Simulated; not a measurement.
# MgB63N63 at 3 levels of theory: results, times and hardware

The system is a supercell of composition MgB63N63 with a charge of +1 per cell. A run at the HSE06 level (127 atoms, 1×1×1 shifted k mesh) needed 44 s, on one NVIDIA H100 GPU and 4 threads of an AMD EPYC 7R13 (Zen 3), building on an earlier run.

Cell: 127 atoms, edges of 10.251 Å, angles of 60°, 6.00 Å³ per atom. Single points with forces, run with an electronic-structure code. Settings: spin-polarised; total moment held. Hardware for each run: one NVIDIA H100 GPU and 4 threads of an AMD EPYC 7R13 (Zen 3).

| Method | Basis | k mesh | Gap (eV) | Largest force (eV/Å) | Net moment (μB) | Wall time | Notes |
| --- | --- | --- | --- | --- | --- | --- | --- |
| PBE | PAW (an earlier set), 420 eV | 2×2×2 shifted | 0.52 | 0.162 | 1.00 | 20 s | started from an earlier run; also populations, field gradients and analysis of states |
| r²SCAN | PAW (an earlier set), 500 eV | 1×1×1 shifted | 1.13 | 0.252 | 1.00 | 3.4 s |  |
| HSE06 | PAW (an earlier set), 420 eV | 1×1×1 shifted | 1.68 | 0.448 | 1.00 | 44 s | started from an earlier run; also populations, field gradients and analysis of states |

No ratio to PBE is drawn for r²SCAN or HSE06, since the runs differ in settings.

Times are wall-clock times, each measured once on a shared host, where other jobs can slow it. Other jobs may have used the GPU too. The program was a development build of December 2026, and later builds may differ in speed. With spin, its times can include a search for a lower state. Gaps lie between the cell's highest filled and lowest empty level on the k mesh. The 1×1×1 mesh is coarse, and a denser one would cost more. Results belong to these settings; their convergence is not shown here.
